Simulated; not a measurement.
What PBE and r²SCAN cost for Mg2ScTi3S8

The system is a periodic cell of composition Mg2ScTi3S8. A run at the r²SCAN level (14 atoms, 6×6×6 k mesh) finished in 21 min, on 1 thread of an Intel Xeon Platinum 8259CL (Cascade Lake).

Cell: 14 atoms, edges of 7.328, 7.328 and 7.443 Å, angles of 119.6°, 119.6° and 59.9°, 20.30 Å³ per atom. Single points with forces, stress, populations and field gradients, computed with an electronic-structure code. Settings: a 6×6×6 k mesh; spin-polarised. Each run used 1 thread of an Intel Xeon Platinum 8259CL (Cascade Lake).

Method  Basis        Gap (eV)  Pressure (GPa)  Largest force (eV/Å)  Net moment (μB)  Wall time
PBE     PAW, 420 eV  none      0.2             0.052                 2.74             6.4 min
r²SCAN  PAW, 500 eV  none      0.1             0.153                 3.00             21 min

No ratio is drawn from the two times, since the runs differ in settings.

The r²SCAN run was launched with:
    dft run input.yaml --threads 1 --pin off --max-ram 3072MiB --backend cpu --events-out ev --progress --plain --runs-dir out

Times are wall-clock times, each measured once on a host shared with other jobs, which makes it rough. The program was a development build of December 2026, and later builds may differ in speed. With spin, its times can include a search for a lower state. Results belong to these settings; their convergence is not shown here.
